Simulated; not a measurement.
How long does CCSD(T) take for C2H9Si2?

C2H9Si2 has 13 atoms, and is taken here with a charge of +1 and with spin multiplicity 1. A run at the CCSD(T)/def2-SVP level (109 basis functions) needed 6.9 s, on 2 threads of an AMD EPYC 7R43 (Zen 3). Every run below took under a minute.

Neighbour distances: Si–Si 2.51 Å, Si–C 1.84 to 1.87 Å, Si–H 1.48 to 1.73 Å, C–H 1.10 Å. Single points, computed with an electronic-structure code. Hardware for each run: 2 threads of an AMD EPYC 7R43 (Zen 3).

Method   Basis                       Energy (hartree)  Correlation energy (hartree)  HOMO–LUMO gap (eV)  Wall time  Notes
PBE0     def2-TZVPD (241 functions)  −660.04800        –                             7.80                11 s       also forces
MP2      def2-TZVPP (272 functions)  −659.23480        −0.58763                      –                   6.6 s      12 frozen orbitals
CCSD(T)  def2-SVP (109 functions)    −658.90855        −0.55921                      –                   6.9 s      12 frozen orbitals

No ratio to PBE0/def2-TZVPD is drawn for MP2/def2-TZVPP or CCSD(T)/def2-SVP, since the runs differ in settings.

The CCSD(T)/def2-SVP run was launched with:
    dft run input.yaml --threads 2 --pin off --max-ram 4350MiB --events-out events.jsonl --progress --plain --runs-dir runs

Each time is the wall time of a single run on a shared host, where other jobs can slow it. The times of the program are those of a development build of December 2026. Unless noted, its times include a search for a lower state from other starts. Results belong to these settings; their convergence is not shown here.
